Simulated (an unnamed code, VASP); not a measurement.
The cost of calculations on In16O24

The system is a supercell of composition In16O24 with a charge of −0.0545 per cell. A run at the HSE06 level (40 atoms, 3×3×3 k mesh) took 7.1 min in the unnamed code, on 8 threads of an Arm Neoverse V1.

Cell: 40 atoms, edges of 8.762 Å, angles of 109.5°, 12.94 Å³ per atom. Single points, computed with the unnamed code. Settings: no spin polarisation.

Method  Basis        k mesh  Gap (eV)  Wall time  Hardware                                                Notes
PBE     PAW, 420 eV  4×4×4   1.20      5.4 s      8 threads, Intel Xeon Platinum 8488C (Sapphire Rapids)
r²SCAN  PAW, 500 eV  4×4×4   none      20 s       8 threads, Intel Xeon Platinum 8488C (Sapphire Rapids)  also analysis of states
HSE06   PAW, 420 eV  3×3×3   none      7.1 min    8 threads, Arm Neoverse V1                              also analysis of states

No ratio to PBE is drawn for r²SCAN or HSE06, since the runs differ in hardware or settings.

The cell is the same as above. Single points with forces and stress, computed with VASP 6.6.1. Settings: plane waves to 520 eV with PAW (In_d, O); a 4×4×4 k mesh; no spin polarisation. Each one ran with one NVIDIA H100 GPU and 1 MPI rank on an AMD EPYC 7R13 (Zen 3).

Method  Gap (eV)  Largest force (eV/Å)
LDA     none      0.367
r²SCAN  none      0.362

The HSE06 run was launched with:
    dft run input.yaml --threads 8 --pin off --max-ram 34816MiB --backend cpu --events-out ev --progress --plain --runs-dir out

Times are wall-clock times, each measured once on a shared host, where other jobs can slow it. The times of the unnamed code are those of a development build of December 2026. Gaps lie between the cell's highest filled and lowest empty level on the k mesh. Results belong to these settings; their convergence is not shown here.
